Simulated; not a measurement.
Timings for C3H4B: PBE, CCSD(T) and more

C3H4B has 8 atoms, and is taken here with a charge of +1 and with spin multiplicity 1. A run at the CCSD(T)/def2-TZVPP level (180 basis functions) finished in 28 s, on 2 threads of an Arm Neoverse V1.

Neighbour distances: C–C 1.23 to 1.41 Å, B–C 1.40 Å, C–H 1.10 Å, B–H 1.17 Å. Single points, run with an electronic-structure code. Settings: def2-TZVPP (180 functions). Hardware for each run: 2 threads of an Arm Neoverse V1.

Method     Energy (hartree)  Correlation energy (hartree)  HOMO–LUMO gap (eV)  Wall time  Notes
PBE-D4     −141.04719        –                             –                   1.6 s
r²SCAN-D4  −141.15383        –                             –                   3.2 s
B3LYP-D4   −141.26207        –                             –                   2.4 s
PBE0-D4    −141.05914        –                             6.14                2.1 s
ωB97M-V    −141.17446        –                             –                   6.5 s
CCSD(T)    −140.90775        −0.58857                      –                   28 s       4 frozen orbitals

With matching settings and hardware, r²SCAN-D4 took about 2.0 times as long as PBE-D4, ωB97M-V about 4.1 times and CCSD(T) about 17 times.

The CCSD(T) run was launched with:
    dft run in.yaml --threads 2 --pin off --events-out ev --progress --plain --max-ram 4352MiB

Each time is the wall time of a single run on a host shared with other jobs, which makes it rough. The times of the program are those of a development build of December 2026. Unless noted, its times include a search for a lower state from other starts. The results hold for the settings shown, and need not be converged.
